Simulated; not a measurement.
CH9AlSi2 at 2 levels of theory: results, times and hardware

CH9AlSi2 has 13 atoms, and is taken here with a charge of +1 and with spin multiplicity 2. A run at the ωB97/ANO-RCC-VTZP level (258 basis functions) took 29 s, on 4 threads of an Arm Neoverse V1. Every run below took under a minute.

Neighbour distances include: Si–Si 2.34 Å, Si–C 1.86 Å, Al–C 1.98 Å, Si–H 1.48 to 1.53 Å. Single points, computed with an electronic-structure code. Settings: unrestricted. Hardware for each run: 4 threads of an Arm Neoverse V1.

Method  Basis                         Energy (hartree)  Wall time  Notes
RPBE    def2-SVPD (164 functions)     −864.22073        16 s
ωB97    ANO-RCC-VTZP (258 functions)  −866.25759        29 s       no search from other starts; also forces

No cost ratio is given, since the runs differ in settings.

The ωB97/ANO-RCC-VTZP run was launched with:
    dft run in.yaml --threads 4 --pin off --events-out ev --progress --plain --max-ram 10444MiB

Times are wall-clock times, each measured once on a host shared with other jobs, which makes it rough. The times of the program are those of a development build of December 2026. Unless noted, its times include a search for a lower state from other starts. The results hold for the settings shown, and need not be converged.
